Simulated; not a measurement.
# The cost of calculations on CBNZn

CBNZn has 4 atoms, and is taken here as neutral and with spin multiplicity 3, which need not be its ground state. A run at the CCSD(T)/def2-TZVPP level (157 basis functions) needed 3.6 min, on 1 thread of an Arm Neoverse V1. Every run below took under five minutes.

Neighbour distances: Zn–B 2.03 Å, C–N 1.17 Å, B–C 1.48 Å. Single points, computed with an electronic-structure code. Settings: unrestricted. Hardware for each run: 1 thread of an Arm Neoverse V1.

| Method | Basis | Energy (hartree) | Correlation energy (hartree) | Dipole (D) | Wall time | Notes |
| --- | --- | --- | --- | --- | --- | --- |
| PBE0 | def2-TZVPD (162 functions) | −1896.61482 | – | 5.36 | 28 s | also forces |
| CCSD(T) | def2-TZVPP (157 functions) | −1895.91970 | −1.17207 | – | 3.6 min | 8 frozen orbitals |

No cost ratio is given, since the runs differ in settings. ⟨S²⟩ of the unrestricted determinant reaches 2.21, against 2.00 for a pure spin state.

The CCSD(T)/def2-TZVPP run was launched with `dft run input.yaml --threads 1 --pin off --max-ram 2610MiB --events-out events.jsonl --progress --plain --runs-dir runs`.

Times are wall-clock times, each measured once on a host shared with other jobs, which makes it rough. The program was a development build of December 2026, and later builds may differ in speed. Unless noted, its times include a search for a lower state from other starts. Results belong to these settings; their convergence is not shown here.
